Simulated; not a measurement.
# SiPNH4F at 4 levels of theory: results, times and hardware

SiPNH4F (SMILES N[SiH](F)[PH]) has 8 atoms, and is taken here as neutral and with spin multiplicity 2. A run at the CCSD(T)/def2-SVP level (84 basis functions) took 11 s, on 1 thread of an AMD EPYC 9R45 (Zen 5). Every run below took under a minute.

Neighbour distances include: Si–P 2.26 Å, Si–F 1.63 Å, Si–N 1.72 Å, P–H 1.43 Å. Single points, computed with an electronic-structure code. Settings: unrestricted. Each one ran with 1 thread of an AMD EPYC 9R45 (Zen 5).
- PBE0 (def2-TZVPD, 199 functions; also forces): 9.0 s; energy −787.59694 hartree, dipole 1.45 D
- MP2 (def2-TZVPP, 202 functions; 12 frozen orbitals): 5.7 s; energy −786.78214 hartree, correlation energy −0.71021 hartree
- CCSD(T) (def2-SVP, 84 functions; 12 frozen orbitals): 11 s; energy −786.24654 hartree, correlation energy −0.60224 hartree

No ratio to PBE0/def2-TZVPD is drawn for MP2/def2-TZVPP or CCSD(T)/def2-SVP, since the runs differ in settings.

Another geometry was used too. Neighbour distances include: Si–P 2.23 Å, Si–F 1.62 Å, Si–N 1.71 Å, P–H 1.39 Å. Single point, run with an electronic-structure code. Settings: def2-SVP (84 functions); unrestricted; no search from other starts. r²SCAN-D4 took 1.6 s on 1 thread of an AMD EPYC 9R45 (Zen 5). Result: energy −787.45646 hartree.

The CCSD(T)/def2-SVP run was launched with `dft run input.yaml --threads 1 --pin off --max-ram 2610MiB --events-out events.jsonl --progress --plain --runs-dir runs`.

Times are wall-clock times, each measured once on a host shared with other jobs, which makes it rough. The program was a development build of December 2026, and later builds may differ in speed. Unless noted, its times include a search for a lower state from other starts. The results hold for the settings shown, and need not be converged.
